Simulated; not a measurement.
# Timings for AlGeSiH3: HF and r²SCAN

AlGeSiH3 has 6 atoms, and is taken here as neutral and with spin multiplicity 1. A run at the r²SCAN-D4/def2-SVP level (83 basis functions) took 6.9 s, on 1 thread of an AMD EPYC (Zen 3). Every run below took under ten seconds.

Neighbour distances: Al–Ge 2.44 Å, Al–Si 2.38 Å, Ge–H 1.66 to 1.71 Å, Al–H 1.65 Å. Single points, computed with an electronic-structure code. Hardware for each run: 1 thread of an AMD EPYC (Zen 3).

| Method | Basis | Energy (hartree) | Wall time | Notes |
| --- | --- | --- | --- | --- |
| r²SCAN-D4 | def2-SVP (83 functions) | −2610.07401 | 6.9 s | no search from other starts |
| HF | STO-3G (39 functions) | −2577.82872 | 2.5 s |  |

No cost ratio is given, since the runs differ in settings. A busy host probably lengthened the run of HF/STO-3G.

The r²SCAN-D4/def2-SVP run was launched with `dft run input.yaml --threads 1 --pin off --max-ram 2610MiB --events-out events.jsonl --progress --plain --runs-dir runs`.

Times are wall-clock times, each measured once on a host shared with other jobs, which makes it rough. The times of the program are those of a development build of December 2026. Unless noted, its times include a search for a lower state from other starts. Results belong to these settings; their convergence is not shown here.
